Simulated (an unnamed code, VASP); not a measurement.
# How long does r²SCAN take for Si23O47?

The system is a supercell of composition Si23O47. A run at the r²SCAN level (70 atoms, 1×1×1 shifted k mesh) finished in 29 min in VASP, with 1 MPI rank on an AMD EPYC (Zen 5).

Cell: 70 atoms, edges of 9.902, 9.902 and 10.886 Å, angles of 90°, 90° and 120°, 13.20 Å³ per atom. Single points with forces and stress, computed with VASP 6.6.1. Settings: a 1×1×1 shifted k mesh; no spin polarisation; symmetry off. Each one ran with 1 MPI rank on an AMD EPYC (Zen 5).
- PBEsol (plane waves to 520 eV with PAW (O, Si); also fields on a grid): 8.9 min; gap 3.36 eV, pressure 0.7 GPa, largest force 0.132 eV/Å
- r²SCAN (plane waves to 580 eV with PAW (O, Si)): 29 min; gap 4.07 eV, pressure −2.3 GPa, largest force 0.465 eV/Å

No cost ratio is given, since the runs differ in settings. The time of r²SCAN includes a first step with PBE, which took 8.8 min.

The cell is the same as above. Single point with forces, populations and analysis of states, run with the unnamed code. Settings: plane waves to 500 eV with PAW; a 1×1×1 shifted k mesh; no spin polarisation; symmetry off. r²SCAN result: gap 4.11 eV, largest force 0.375 eV/Å.

Each step of the r²SCAN (VASP) run was launched with `mpirun -np 1 vasp_std > vasp.out`.

Times are wall-clock times, each measured once on a host shared with other jobs, which makes it rough. Gaps lie between the cell's highest filled and lowest empty level on the k mesh. The 1×1×1 mesh is coarse, and a denser one would cost more. Results belong to these settings; their convergence is not shown here.
